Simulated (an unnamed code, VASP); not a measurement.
What PBE and HSE06 cost for SnC

The system is a crystal of composition SnC. A run at the HSE06 level (2 atoms, 6×6×6 k mesh) finished in 20 min in VASP, with 1 MPI rank on an AMD EPYC (Zen 5).

Cell: 2 atoms, space group Pm-3m, edges of 3.083 Å, angles of 90°, 14.65 Å³ per atom. Single points, run with VASP 6.6.1. Settings: plane waves to 520 eV with PAW (C, Sn_d); a 6×6×6 k mesh; no spin polarisation.

Method  Gap (eV)  Pressure (GPa)  Wall time  Hardware                                         Notes
PBE     none      1.1             4.8 s      1 MPI rank, Intel Xeon 6975P-C (Granite Rapids)
r²SCAN  none      −1.4            24 s       1 MPI rank, AMD EPYC 7R13 (Zen 3)
HSE06   none      −3.1            20 min     1 MPI rank, AMD EPYC (Zen 5)                     also fields on a grid

No ratio to PBE is drawn for r²SCAN or HSE06, since the runs differ in hardware and settings. The times of r²SCAN and HSE06 include a first step with PBE, which took 4.7 s and 6.4 s. A busy host probably lengthened the run of PBE.

Starting cell: 2 atoms, space group Pm-3m, edges of 3.108 Å, angles of 90°, 15.02 Å³ per atom. Relaxation of cell and atoms, computed with the unnamed code. Settings: plane waves to 500 eV with PAW; an 8×8×8 k mesh; no spin polarisation; r²SCAN. Result: relaxed volume 14.65 Å³/atom, no gap.

Each step of the HSE06 run was launched with:
    mpirun -np 1 vasp_std > vasp.out

Times are wall-clock times, each measured once on a host shared with other jobs, which makes it rough. The unnamed code was a development build of December 2026. Results belong to these settings; their convergence is not shown here.
